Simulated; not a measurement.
# What HF and r²SCAN cost for Si3H2F2

Si3H2F2 (SMILES F[SiH]=[Si]=[SiH]F) has 7 atoms, and is taken here as neutral and with spin multiplicity 1. A run at the r²SCAN-D4/def2-SVP level (92 basis functions) took 3.9 s, on 1 thread of an Arm Neoverse V2. Every run below took under ten seconds.

Neighbour distances: Si–Si 2.28 Å, Si–F 1.65 Å, Si–H 1.50 Å. Single points, computed with an electronic-structure code. Hardware for each run: 1 thread of an Arm Neoverse V2.

| Method | Basis | Energy (hartree) | HOMO–LUMO gap (eV) | Wall time | Notes |
| --- | --- | --- | --- | --- | --- |
| r²SCAN-D4 | def2-SVP (92 functions) | −1068.64671 | 0.17 | 3.9 s | no search from other starts |
| HF | STO-3G (39 functions) | −1053.75707 | – | 0.34 s |  |

No cost ratio is given, since the runs differ in settings.

The r²SCAN-D4/def2-SVP run was launched with `dft run input.yaml --threads 1 --pin off --max-ram 2610MiB --events-out events.jsonl --progress --plain --runs-dir runs`.

Each time is the wall time of a single run on a shared host, where other jobs can slow it. The program was a development build of December 2026, and later builds may differ in speed. Unless noted, its times include a search for a lower state from other starts. Results belong to these settings; their convergence is not shown here.
